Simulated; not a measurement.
# CFSSe at 2 levels of theory: results, times and hardware

CFSSe (SMILES [C-]1=[S+][Se]1.[F-]) has 4 atoms, and is taken here with a charge of −1 and with spin multiplicity 1. A run at the r²SCAN-D4/def2-SVPD level (111 basis functions) took 1.8 s, on 2 threads of an Arm Neoverse V1. Every run below took under ten seconds.

Neighbour distances: Se–S 2.25 Å, C–Se 1.96 Å, C–S 1.64 Å. No bond of normal length joins CSSe and F, which come within 2.14 Å. Single points, run with an electronic-structure code. Hardware for each run: 2 threads of an Arm Neoverse V1.

| Method | Basis | Energy (hartree) | Wall time | Notes |
| --- | --- | --- | --- | --- |
| r²SCAN-D4 | def2-SVPD (111 functions) | −2937.02427 | 1.8 s | no search from other starts |
| HF | STO-3G (37 functions) | −2901.72843 | 0.26 s |  |

No cost ratio is given, since the runs differ in settings.

The r²SCAN-D4/def2-SVPD run was launched with `dft run input.yaml --threads 2 --pin off --max-ram 4350MiB --events-out events.jsonl --progress --plain --runs-dir runs`.

Times are wall-clock times, each measured once on a host shared with other jobs, which makes it rough. The program was a development build of December 2026, and later builds may differ in speed. Unless noted, its times include a search for a lower state from other starts. Results belong to these settings; their convergence is not shown here.
